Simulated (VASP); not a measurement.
# Li16O7: results and run times by method

The system is a supercell of composition Li16O7 with a charge of +1 per cell. A run at the PBE0 level (23 atoms, 1×1×1 k mesh) took 3.3 min in VASP, on one NVIDIA H100 GPU and 1 MPI rank on an AMD EPYC 7R13 (Zen 3).

Cell: 23 atoms, edges of 6.581 Å, angles of 60°, 8.76 Å³ per atom. Single points with forces, stress and populations, run with VASP 6.6.1. Settings: a 4×4×4 k mesh; spin-polarised.

| Method | Basis | Largest force (eV/Å) | Net moment (μB) | Wall time | Hardware | Notes |
| --- | --- | --- | --- | --- | --- | --- |
| PBE | PAW (Li_sv, O), 520 eV | 0.014 | 1.00 | 10 min | 1 MPI rank, Intel Xeon Platinum 8259CL (Cascade Lake) | also fields on a grid |
| r²SCAN | PAW (Li_sv, O), 720 eV | 0.038 | 1.00 | 35 min | 1 MPI rank, Intel Xeon | also field gradients |

No ratio is drawn from the two times, since the runs differ in hardware and settings. The time of r²SCAN includes a first step with PBE, which took 7.5 min.

Another structure of this composition: 23 atoms, edges of 6.477 Å, angles of 60°, 8.35 Å³ per atom. Single point with forces, stress, populations and field gradients, run with VASP 6.6.1. Settings: plane waves to 520 eV with PAW (Li_sv, O); a 1×1×1 k mesh; spin-polarised; total moment held. PBE0 (PRECFOCK = Fast) took 3.3 min on one NVIDIA H100 GPU and 1 MPI rank on an AMD EPYC 7R13 (Zen 3). Result: largest force 0.027 eV/Å, net moment 1.00 μB.

The time of PBE0 includes a first step with PBE, which took 42 s.

Each step of the PBE0 run was launched with `mpirun -np 1 vasp_std > vasp.out`.

Times are wall-clock times, each measured once on a host shared with other jobs, which makes it rough. Other jobs may have used the GPU too. The 1×1×1 mesh is coarse, and a denser one would cost more. The results hold for the settings shown, and need not be converged.
